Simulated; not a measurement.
# C2H4FN: results and run times by method

C2H4FN (SMILES C=NCF) has 8 atoms, and is taken here as neutral and with spin multiplicity 3, which need not be its ground state. A run at the B2PLYP/def2-SVPD level (115 basis functions) took 4.2 s, on 2 threads of an Arm Neoverse V2. Every run below took under ten seconds.

Neighbour distances: C–F 1.39 Å, C–N 1.26 to 1.41 Å, C–H 1.09 Å. Single point, run with an electronic-structure code. Settings: cc-pVTZ (176 functions); unrestricted. B3LYP5 took 7.5 s on 2 threads of an Arm Neoverse V2. Result: energy −232.98760 hartree.

Another geometry was used too. Neighbour distances: C–F 1.55 Å, C–N 1.41 to 1.58 Å, C–H 1.22 to 1.23 Å. The geometry need not be a minimum. Single point, run with an electronic-structure code. Settings: def2-SVPD (115 functions); unrestricted. B2PLYP (4 frozen orbitals) took 4.2 s on 2 threads of an Arm Neoverse V2. Result: energy −232.60084 hartree.

The B2PLYP/def2-SVPD run was launched with `dft run in.yaml --threads 2 --pin off --events-out ev --progress --plain --max-ram 4352MiB`.

Times are wall-clock times, each measured once on a host shared with other jobs, which makes it rough. The program was a development build of December 2026, and later builds may differ in speed. Unless noted, its times include a search for a lower state from other starts. The results hold for the settings shown, and need not be converged.
